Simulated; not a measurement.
# Timings for Mg2S2: LDA, CCSD(T) and more

Mg2S2 has 4 atoms, and is taken here as neutral and with spin multiplicity 1. A run at the CCSD(T)/def2-TZVPP level (148 basis functions) needed 4.2 s, on 4 threads of an Arm Neoverse V1, building on an earlier run. Every run below took under ten seconds.

Neighbour distances: Mg–S 2.33 Å, Mg–Mg 2.63 Å. Single points, run with an electronic-structure code. Settings: no search from other starts; started from an earlier run. Hardware for each run: 4 threads of an Arm Neoverse V1.

| Method | Basis | Energy (hartree) | Correlation energy (hartree) | HOMO–LUMO gap (eV) | Wall time | Notes |
| --- | --- | --- | --- | --- | --- | --- |
| LDA | def2-TZVP (138 functions) | −1192.08239 | – | 1.74 | 0.60 s |  |
| BLYP-D4 | def2-TZVP (138 functions) | −1196.71732 | – | 1.59 | 1.1 s |  |
| B97M-V | def2-TZVP (138 functions) | −1196.40946 | – | 1.99 | 3.7 s |  |
| r²SCAN-D4 | def2-TZVP (138 functions) | −1196.60005 | – | 2.31 | 2.5 s |  |
| HF | def2-TZVP (138 functions) | −1194.44031 | – | 7.90 | 0.75 s |  |
| B3LYP-D4 | def2-TZVP (138 functions) | −1196.77763 | – | 2.93 | 1.4 s |  |
| BHLYP-D4 | def2-TZVP (138 functions) | −1196.70342 | – | 4.85 | 1.4 s |  |
| PBE0-D4 | def2-TZVP (138 functions) | −1196.21648 | – | 3.44 | 1.3 s |  |
| PBE-QIDH | def2-TZVP (138 functions) | −1195.97056 | – | – | 2.5 s | 12 frozen orbitals |
| MP2 | def2-TZVP (138 functions) | −1195.16315 | −0.72282 | – | 0.85 s | 12 frozen orbitals |
| RPA@PBE | def2-TZVP (138 functions) | −1195.54178 | −1.14419 | – | 1.9 s | 12 frozen orbitals |
| CCSD(T) | def2-TZVPP (148 functions) | −1195.23150 | −0.79107 | – | 4.2 s | 12 frozen orbitals |

No ratio to LDA/def2-TZVP is drawn for the higher levels, because of different settings or a start from an earlier run.

The CCSD(T)/def2-TZVPP run was launched with `dft run in.yaml --threads 4 --pin off --events-out ev --progress --plain --max-ram 3916MiB`.

Times are wall-clock times, each measured once on a host shared with other jobs, which makes it rough. The program was a development build of December 2026, and later builds may differ in speed. Results belong to these settings; their convergence is not shown here.
